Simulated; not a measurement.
# BNHOClF at 2 levels of theory: results, times and hardware

BNHOClF (SMILES Cl[B-]1=NO1.F) has 6 atoms, and is taken here with a charge of −1 and with spin multiplicity 1. A run at the r²SCAN-D4/def2-SVPD level (121 basis functions) took 1.6 s, on 2 threads of an Arm Neoverse V1. Every run below took under ten seconds.

Neighbour distances include: B–Cl 1.75 Å, N–O 1.63 Å, B–O 1.36 Å, B–N 1.32 Å. No bond of normal length joins BNOCl and HF, which come within 1.95 Å. Single points, computed with an electronic-structure code. Each one ran with 2 threads of an Arm Neoverse V1.
- r²SCAN-D4 (def2-SVPD, 121 functions; no search from other starts): 1.6 s; energy −715.03687 hartree
- HF (STO-3G, 30 functions): 0.10 s; energy −704.98632 hartree

No cost ratio is given, since the runs differ in settings.

The r²SCAN-D4/def2-SVPD run was launched with `dft run input.yaml --threads 2 --pin off --max-ram 4350MiB --events-out events.jsonl --progress --plain --runs-dir runs`.

Each time is the wall time of a single run on a host shared with other jobs, which makes it rough. The times of the program are those of a development build of December 2026. Unless noted, its times include a search for a lower state from other starts. Results belong to these settings; their convergence is not shown here.
